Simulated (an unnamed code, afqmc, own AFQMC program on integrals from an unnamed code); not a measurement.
The cost of calculations on AlNH2

AlNH2 has 4 atoms, and is taken here as neutral and with spin multiplicity 3, which need not be its ground state. A run at the CCSD(T)/def2-QZVPP level (187 basis functions) took 19 s in the unnamed code, on one NVIDIA H100 GPU and 1 thread of an AMD EPYC 7R13 (Zen 3). Every run below took under five minutes.

Neighbour distances: Al–N 1.77 Å, Al–H 1.61 Å, N–H 1.01 Å. Single points, run with the unnamed code.

Method    Basis                       Energy (hartree)  Correlation energy (hartree)  Wall time  Hardware                                            Notes
PBE       cc-pVDZ (42 functions)      −298.06217        –                             1.5 s      1 thread, AMD EPYC 7R13 (Zen 3)                     unrestricted
r²SCAN    cc-pVDZ (42 functions)      −298.21733        –                             3.1 s      1 thread, AMD EPYC 7R13 (Zen 3)                     unrestricted
HF        cc-pVDZ (42 functions)      −297.46364        –                             0.48 s     1 thread, AMD EPYC 7R13 (Zen 3)                     unrestricted
B3LYP     cc-pVDZ (42 functions)      −298.29420        –                             1.3 s      1 thread, AMD EPYC 7R13 (Zen 3)                     unrestricted
PBE0      cc-pVDZ (42 functions)      −298.09188        –                             1.3 s      1 thread, AMD EPYC 7R13 (Zen 3)                     unrestricted
ωB97M-V   cc-pVDZ (42 functions)      −298.22551        –                             4.6 s      1 thread, AMD EPYC 7R13 (Zen 3)                     unrestricted
B2PLYP    cc-pVDZ (42 functions)      −298.09528        –                             1.1 s      1 thread, AMD EPYC 7R13 (Zen 3)                     6 frozen orbitals; unrestricted
RPA@PBE   cc-pVDZ (42 functions)      −297.78847        −0.34688                      2.3 s      1 thread, AMD EPYC 7R13 (Zen 3)                     6 frozen orbitals; unrestricted
CCSD(T)   cc-pVDZ (42 functions)      −297.67653        −0.21289                      3.8 s      1 thread, AMD EPYC 7R13 (Zen 3)                     6 frozen orbitals; unrestricted; also forces
CCSD(T)   def2-QZVPP (187 functions)  −297.78538        −0.27824                      19 s       1 × NVIDIA H100 + 1 thread, AMD EPYC 7R13 (Zen 3)   6 frozen orbitals; unrestricted
CCSDT(Q)  cc-pVDZ (42 functions)      −297.67810        −0.21446                      17 s       1 thread, AMD EPYC 7R13 (Zen 3)                     6 frozen orbitals; unrestricted
CCSDTQ    6-31G (26 functions)        −297.54164        −0.13247                      34 s       1 × NVIDIA H100 + 2 threads, AMD EPYC 7R13 (Zen 3)  6 frozen orbitals; unrestricted
full CI   6-31G (26 functions)        −297.54163        –                             22 s       1 × NVIDIA H100 + 2 threads, AMD EPYC 7R13 (Zen 3)  6 frozen orbitals; restricted open-shell

No ratio to PBE/cc-pVDZ is drawn for the higher levels, because of different hardware or settings or searches for a lower state. CCSDT(Q)/cc-pVDZ lies 1.57 millihartree below CCSD(T)/cc-pVDZ.

The geometry is the same as above. Single points, computed with afqmc (an in-house AFQMC program). Settings: cc-pVDZ (42 functions); unrestricted; 10 correlated electrons; integrals made beforehand.

Method    Energy (hartree)  Hardware                                            Notes
AFQMC/HF  −297.67521        1 thread, AMD EPYC 9R45 (Zen 5)                     phaseless, with the HF trial state; statistical error 1.72 millihartree
AFQMC/HF  −297.67670        1 × NVIDIA H100 + 2 threads, AMD EPYC 7R13 (Zen 3)  phaseless, with the HF trial state; statistical error 0.90 millihartree

The CCSD(T)/def2-QZVPP run was launched with:
    dft run in.yaml --threads 1 --pin off --events-out ev --progress --plain --max-ram 15360MiB --backend cuda --devices 0, --max-vram 18GiB

Each time is the wall time of a single run on a shared host, where other jobs can slow it. Other jobs may have used the GPU too. The times of the unnamed code are those of a development build of December 2026. Unless noted, its times include a search for a lower state from other starts. The results hold for the settings shown, and need not be converged.
